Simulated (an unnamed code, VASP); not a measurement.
# Timings for Sn5C: PBE and r²SCAN

The system is a crystal of composition Sn5C. A run at the r²SCAN level (6 atoms, 12×12×2 k mesh) needed 8.3 min in VASP, with 1 MPI rank on an Intel Xeon 6975P-C (Granite Rapids).

Cell: 6 atoms, space group P3m1, edges of 4.276, 4.276 and 10.877 Å, angles of 90°, 90° and 120°, 28.70 Å³ per atom. Single points with forces, stress and fields on a grid, computed with VASP 6.6.1. Settings: plane waves to 520 eV with PAW (C, Sn_d); a 12×12×2 k mesh; no spin polarisation. Each run used 1 MPI rank on an Intel Xeon 6975P-C (Granite Rapids).

| Method | Gap (eV) | Pressure (GPa) | Largest force (eV/Å) | Wall time |
| --- | --- | --- | --- | --- |
| PBE | none | 1.6 | 0.123 | 2.8 min |
| r²SCAN | none | −0.1 | 0.287 | 8.3 min |

No ratio is drawn from the two times, because of possibly different loads on the hosts. The time of r²SCAN includes a first step with PBE, which took 1.9 min. A busy host probably lengthened the runs of PBE and r²SCAN.

Starting cell: 6 atoms, space group P3m1, edges of 4.300, 4.300 and 11.102 Å, angles of 90°, 90° and 120°, 29.63 Å³ per atom. Relaxation of cell and atoms, computed with the unnamed code. Settings: plane waves to 500 eV with PAW; a 6×6×2 k mesh; no spin polarisation; r²SCAN. Result: relaxed volume 28.70 Å³/atom, no gap.

Each step of the r²SCAN (VASP) run was launched with `mpirun -np 1 vasp_std > vasp.out`.

Times are wall-clock times, each measured once on a shared host, where other jobs can slow it. The unnamed code was a development build of December 2026. The results hold for the settings shown, and need not be converged.
